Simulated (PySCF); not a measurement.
C3H6F2O2Si: results and run times by method

C3H6F2O2Si (SMILES O=C(C[SiH2]O)C(F)F) has 14 atoms, and is taken here as neutral and with spin multiplicity 1. A TDDFT calculation at the B3LYP/def2-SVPD level (224 basis functions) took 81 s in PySCF, on 1 thread of an Arm Neoverse N1. Every run below took under five minutes.

Neighbour distances include: Si–O 1.61 Å, Si–C 1.95 Å, C–F 1.35 to 1.36 Å, C–O 1.22 Å. TDDFT calculation with polarisability, computed with PySCF 2.14.0 (with in-house routines). Settings: def2-SVPD (224 functions); density fitting. B3LYP (8 singlets and 3 triplets) took 81 s on 1 thread of an Arm Neoverse N1. Result: lowest singlet excitation 4.22 eV, HOMO–LUMO gap 5.91 eV.

The geometry is the same as above. NMR calculation with field gradients, computed with PySCF 2.14.0 (with in-house routines). Settings: pcSseg-1 (173 functions); density fitting. PBE0 took 45 s on 1 thread of an Arm Neoverse N1. Result: mean C shielding 66.5 ppm, mean H shielding 27.63 ppm, HOMO–LUMO gap 6.42 eV.

Times are wall-clock times, each measured once on a shared host, where other jobs can slow it. Results belong to these settings; their convergence is not shown here.
